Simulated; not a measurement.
# C7H7Br: results and run times by method

C7H7Br (SMILES C=CC1C=CC=C1Br) has 15 atoms, and is taken here as neutral and with spin multiplicity 1. A run at the r²SCAN-D4/def2-SVP level (165 basis functions) needed 9.9 s, on 2 threads of an Intel Xeon at 2.5 GHz (Skylake/Cascade Lake). Every run below took under a minute.

Neighbour distances: C–Br 1.88 Å, C–C 1.32 to 1.51 Å, C–H 1.07 to 1.10 Å. Single points, computed with an electronic-structure code. Each one ran with 2 threads of an Intel Xeon at 2.5 GHz (Skylake/Cascade Lake).

| Method | Basis | Energy (hartree) | HOMO–LUMO gap (eV) | Wall time | Notes |
| --- | --- | --- | --- | --- | --- |
| r²SCAN-D4 | def2-SVP (165 functions) | −2844.36658 | 3.75 | 9.9 s | no search from other starts |
| HF | STO-3G (60 functions) | −2810.48271 | – | 1.8 s |  |

No cost ratio is given, since the runs differ in settings.

The r²SCAN-D4/def2-SVP run was launched with `dft run input.yaml --threads 2 --pin off --max-ram 5220MiB --events-out events.jsonl --progress --plain --runs-dir runs`.

Times are wall-clock times, each measured once on a host shared with other jobs, which makes it rough. The times of the program are those of a development build of December 2026. Unless noted, its times include a search for a lower state from other starts. The results hold for the settings shown, and need not be converged.
